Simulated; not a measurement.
The cost of calculations on C2Ge3

C2Ge3 has 5 atoms, and is taken here as neutral and with spin multiplicity 3, which need not be its ground state. A run at the MP2/def2-TZVP level (206 basis functions) finished in 13 s, on 4 threads of an Intel Xeon at 2.7 GHz, building on an earlier run. Every run below took under a minute.

Neighbour distances: Ge–Ge 2.61 Å, Ge–C 1.93 to 2.26 Å, C–C 1.30 Å. Single points, computed with an electronic-structure code. Settings: def2-TZVP (206 functions); unrestricted; no search from other starts; started from an earlier run. Hardware for each run: 4 threads of an Intel Xeon at 2.7 GHz.

Method      Energy (hartree)  Correlation energy (hartree)  Wall time  Notes
PBE-D4      −6306.14937       –                             3.4 s
B97M-V      −6305.98637       –                             11 s
r²SCAN-D4   −6307.09501       –                             7.5 s
HF          −6301.75984       –                             9.5 s
PBE0-D4     −6306.28989       –                             7.5 s
r²SCANh-D4  −6307.06317       –                             11 s
MP2         −6302.74154       −0.98170                      13 s       29 frozen orbitals

No ratio to PBE-D4 is drawn for the higher levels, because of a start from an earlier run.

The MP2 run was launched with:
    dft run in.yaml --threads 4 --pin off --events-out ev --progress --plain --max-ram 8704MiB

Times are wall-clock times, each measured once on a host shared with other jobs, which makes it rough. The times of the program are those of a development build of December 2026. The results hold for the settings shown, and need not be converged.
